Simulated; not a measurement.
How long does r²SCAN take for C4H7ClOSi?

C4H7ClOSi (SMILES C=CC=C(Cl)O[SiH3]) has 14 atoms, and is taken here as neutral and with spin multiplicity 1. A run at the r²SCAN-D4/def2-SVP level (141 basis functions) needed 1.9 s, on 4 threads of an Arm Neoverse V1. Every run below took under ten seconds.

Neighbour distances include: C–Cl 1.74 Å, Si–O 1.65 Å, C–O 1.32 Å, C–C 1.33 to 1.44 Å. Single points, run with an electronic-structure code. Hardware for each run: 4 threads of an Arm Neoverse V1.

Method     Basis                     Energy (hartree)  Wall time  Notes
r²SCAN-D4  def2-SVP (141 functions)  −980.94047        1.9 s      no search from other starts
HF         STO-3G (50 functions)     −967.66359        0.18 s

No ratio is drawn from the two times, since the runs differ in settings.

The r²SCAN-D4/def2-SVP run was launched with:
    dft run input.yaml --threads 4 --pin off --max-ram 7830MiB --events-out events.jsonl --progress --plain --runs-dir runs

Each time is the wall time of a single run on a host shared with other jobs, which makes it rough. The program was a development build of December 2026, and later builds may differ in speed. Unless noted, its times include a search for a lower state from other starts. Results belong to these settings; their convergence is not shown here.
